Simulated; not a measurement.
# Timings for CH5GaSi2: HF and r²SCAN

CH5GaSi2 has 9 atoms, and is taken here as neutral and with spin multiplicity 1. A run at the r²SCAN-D4/def2-SVP level (107 basis functions) needed 1.4 s, on 2 threads of an Intel Xeon Platinum 8488C (Sapphire Rapids). Every run below took under ten seconds.

Neighbour distances: Ga–C 2.13 Å, Si–C 1.77 to 1.88 Å, Si–H 1.47 to 1.50 Å. Single points, run with an electronic-structure code. Hardware for each run: 2 threads of an Intel Xeon Platinum 8488C (Sapphire Rapids).
- r²SCAN-D4 (def2-SVP, 107 functions; no search from other starts): 1.4 s; energy −2544.34159 hartree, HOMO–LUMO gap 2.73 eV
- HF (STO-3G, 46 functions): 0.80 s; energy −2512.22821 hartree

No ratio is drawn from the two times, since the runs differ in settings.

The r²SCAN-D4/def2-SVP run was launched with `dft run input.yaml --threads 2 --pin off --max-ram 4350MiB --events-out events.jsonl --progress --plain --runs-dir runs`.

Each time is the wall time of a single run on a host shared with other jobs, which makes it rough. The program was a development build of December 2026, and later builds may differ in speed. Unless noted, its times include a search for a lower state from other starts. The results hold for the settings shown, and need not be converged.
